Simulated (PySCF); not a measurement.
How long does PBE0 take for C6H12F2O?

C6H12F2O (SMILES CC(C)(F)OC(C)(C)F) has 21 atoms, and is taken here as neutral and with spin multiplicity 1. An NMR calculation at the PBE0/pcSseg-1 level (213 basis functions) finished in 69 s in PySCF, on 1 thread of an Arm Neoverse N1. Every run below took under five minutes.

Neighbour distances: C–F 1.39 Å, C–O 1.39 Å, C–C 1.51 to 1.52 Å, C–H 1.10 Å. NMR calculations, run with PySCF 2.14.0 (with in-house routines). Settings: pcSseg-1 (213 functions); density fitting. Each run used 1 thread of an Arm Neoverse N1.

Method   Mean C shielding (ppm)  Mean H shielding (ppm)  HOMO–LUMO gap (eV)  Wall time  Notes
PBE0     127.4                   29.66                   10.44               69 s       continuum solvent, tetrahydrofuran
ωB97X-D  127.0                   29.85                   14.02               83 s

No ratio is drawn from the two times, since the runs differ in settings.

Each time is the wall time of a single run on a shared host, where other jobs can slow it. Results belong to these settings; their convergence is not shown here.
